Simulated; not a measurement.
What HF and r²SCAN cost for C2H9NOSi2

C2H9NOSi2 (SMILES CN([SiH3])[SiH2]C=O) has 15 atoms, and is taken here as neutral and with spin multiplicity 1. A run at the r²SCAN-D4/def2-SVP level (137 basis functions) finished in 1.6 s, on 2 threads of an Intel Xeon 6975P-C (Granite Rapids).

Neighbour distances include: Si–N 1.73 to 1.75 Å, Si–C 1.91 Å, C–O 1.20 Å, C–N 1.45 Å. Single points, computed with an electronic-structure code. Hardware for each run: 2 threads of an Intel Xeon 6975P-C (Granite Rapids).

Method     Basis                     Energy (hartree)  HOMO–LUMO gap (eV)  Wall time  Notes
r²SCAN-D4  def2-SVP (137 functions)  −790.06680        3.21                1.6 s      no search from other starts
HF         STO-3G (47 functions)     −778.84462        –                   0.24 s

No cost ratio is given, since the runs differ in settings.

The r²SCAN-D4/def2-SVP run was launched with:
    dft run input.yaml --threads 2 --pin off --max-ram 5220MiB --events-out events.jsonl --progress --plain --runs-dir runs

Each time is the wall time of a single run on a shared host, where other jobs can slow it. The times of the program are those of a development build of December 2026. Unless noted, its times include a search for a lower state from other starts. The results hold for the settings shown, and need not be converged.
